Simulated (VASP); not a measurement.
# Ta4N3O at 2 levels of theory: results, times and hardware

The system is a supercell of composition Ta4N3O. A relaxation of cell and atoms at the r²SCAN level (8 atoms, 8×8×8 k mesh) took 25 min in VASP, with 1 MPI rank on an AMD EPYC 9R14 (Zen 4).

Starting cell: 8 atoms, edges of 4.400 Å, angles of 90°, 10.65 Å³ per atom. Relaxations of cell and atoms, computed with VASP 6.6.1. Settings: no spin polarisation.
- PBE (plane waves to 600 eV with PAW (N, O, Ta_pv); 10×10×10 mesh): 16 min with 1 MPI rank on an Intel Xeon Platinum 8481C (Sapphire Rapids); relaxed volume 10.90 Å³/atom, no gap
- r²SCAN (plane waves to 660 eV with PAW (N, O, Ta_pv); 8×8×8 mesh): 25 min with 1 MPI rank on an AMD EPYC 9R14 (Zen 4); relaxed volume 10.75 Å³/atom, no gap

No cost ratio is given, since the runs differ in hardware and settings. The time of r²SCAN includes a first relaxation with PBE, which took 4.4 min.

Each step of the r²SCAN run was launched with `mpirun -np 1 vasp_std > vasp.out`.

Times are wall-clock times, each measured once on a shared host, where other jobs can slow it. The results hold for the settings shown, and need not be converged.
